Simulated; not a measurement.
# WHO2F3: results and run times by method

WHO2F3 has 7 atoms, and is taken here as neutral and with spin multiplicity 3, which need not be its ground state. A run at the CCSD(T)/def2-SVP level (107 basis functions) took 3.1 min, on 2 threads of an Arm Neoverse V1. Every run below took under five minutes.

Neighbour distances: W–F 1.87 to 1.89 Å, W–O 1.83 to 1.89 Å, O–H 0.96 Å. Single points, run with an electronic-structure code. Settings: unrestricted; core potential. Hardware for each run: 2 threads of an Arm Neoverse V1.

| Method | Basis | Energy (hartree) | Correlation energy (hartree) | Wall time | Notes |
| --- | --- | --- | --- | --- | --- |
| MP2 | def2-TZVPP (225 functions) | −516.99272 | −1.62593 | 62 s | 5 frozen orbitals |
| CCSD(T) | def2-SVP (107 functions) | −515.99795 | −1.24025 | 3.1 min | 5 frozen orbitals |

No ratio is drawn from the two times, since the runs differ in settings.

Another geometry was used too. Neighbour distances: W–F 1.86 to 1.87 Å, W–O 1.67 to 1.86 Å, O–H 0.96 Å. Single point, computed with an electronic-structure code. Settings: def2-TZVPD (252 functions); unrestricted; core potential. PBE0 took 73 s on 2 threads of an Arm Neoverse V1. Result: energy −517.50238 hartree.

The CCSD(T)/def2-SVP run was launched with `dft run input.yaml --threads 2 --pin off --max-ram 5220MiB --events-out events.jsonl --progress --plain --runs-dir runs`.

Times are wall-clock times, each measured once on a shared host, where other jobs can slow it. The times of the program are those of a development build of December 2026. Unless noted, its times include a search for a lower state from other starts. Results belong to these settings; their convergence is not shown here.
